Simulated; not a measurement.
# How long does CCSD(T) take for CH4Cl2FMoNO?

CH4Cl2FMoNO has 11 atoms, and is taken here with a charge of +1 and with spin multiplicity 2. A run at the CCSD(T)/def2-TZVPP level (320 basis functions) took 2.1 min, on one NVIDIA H100 GPU and 2 threads of an AMD EPYC 7R13 (Zen 3). Every run below took under five minutes.

Neighbour distances include: Mo–Cl 2.30 to 2.36 Å, Mo–F 1.84 Å, Mo–O 1.84 Å, Mo–N 1.71 Å. Single points, run with an electronic-structure code. Settings: unrestricted; core potential. Each one ran with one NVIDIA H100 GPU and 2 threads of an AMD EPYC 7R13 (Zen 3).

| Method | Basis | Energy (hartree) | Correlation energy (hartree) | Wall time | Notes |
| --- | --- | --- | --- | --- | --- |
| PBE-D4 | def2-TZVPP (320 functions) | −1258.32792 | – | 14 s |  |
| r²SCAN-D4 | def2-TZVPP (320 functions) | −1258.78778 | – | 25 s |  |
| B3LYP-D4 | def2-TZVPP (320 functions) | −1258.98311 | – | 17 s |  |
| PBE0-D4 | def2-TZVPP (320 functions) | −1258.31282 | – | 13 s |  |
| ωB97M-V | def2-TZVPP (320 functions) | −1258.66069 | – | 39 s |  |
| B2PLYP | def2-TZVPP (320 functions) | −1258.38801 | – | 27 s | 14 frozen orbitals |
| MP2 | def2-QZVPP (569 functions) | −1257.31419 | −1.86070 | 56 s | 14 frozen orbitals |
| CCSD(T) | def2-TZVPP (320 functions) | −1257.28220 | −1.87283 | 2.1 min | 14 frozen orbitals |

No ratio to PBE-D4/def2-TZVPP is drawn for the higher levels, because of different settings or searches for a lower state. ⟨S²⟩ of the unrestricted determinant reaches 1.95, against 0.75 for a pure spin state. The T1 diagnostic reaches 0.058, so coupled cluster is less dependable here than usual.

The CCSD(T)/def2-TZVPP run was launched with `dft run in.yaml --threads 2 --pin off --events-out ev --progress --plain --max-ram 31744MiB --backend cuda --devices 0, --max-vram 18GiB`.

Each time is the wall time of a single run on a shared host, where other jobs can slow it. Other jobs may have used the GPU too. The program was a development build of December 2026, and later builds may differ in speed. Unless noted, its times include a search for a lower state from other starts. The results hold for the settings shown, and need not be converged.
